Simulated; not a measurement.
# What PBE and PBE0 cost for Nb2N10H20

Nb2N10H20 has 32 atoms, and is taken here with a charge of −1 and with spin multiplicity 2. A run at the PBE0-D4/def2-SVP level (302 basis functions) finished in 30 s, on 4 threads of an Intel Xeon Platinum 8488C (Sapphire Rapids), building on an earlier run.

Neighbour distances: Nb–Nb 3.48 Å, Nb–N 2.04 to 2.26 Å, N–H 1.02 Å. Single points, run with an electronic-structure code. Settings: def2-SVP (302 functions); unrestricted; no search from other starts; core potential; started from an earlier run. Each one ran with 4 threads of an Intel Xeon Platinum 8488C (Sapphire Rapids).
- PBE-D4: 13 s; energy −672.81672 hartree
- PBE0-D4: 30 s; energy −672.74972 hartree

No cost ratio is given, because of a start from an earlier run. The highest filled level lies above zero in at least one run, where the extra charge is then held only by the finite basis.

Neighbour distances at the start: Nb–Nb 3.58 Å, Nb–N 2.00 to 2.30 Å, N–H 1.02 Å. Geometry optimisation, run with an electronic-structure code. Settings: def2-SVP (302 functions); unrestricted; no search from other starts; core potential. r²SCAN-D4 took 2.6 min on 4 threads of an Intel Xeon Platinum 8488C (Sapphire Rapids). Result: energy −673.17392 hartree.

The highest filled level lies above zero in at least one run, where the extra charge is then held only by the finite basis.

The PBE0-D4 run was launched with `dft run in.yaml --threads 4 --pin off --events-out ev --progress --plain --max-ram 6963MiB`.

Each time is the wall time of a single run on a host shared with other jobs, which makes it rough. The times of the program are those of a development build of December 2026. Results belong to these settings; their convergence is not shown here.
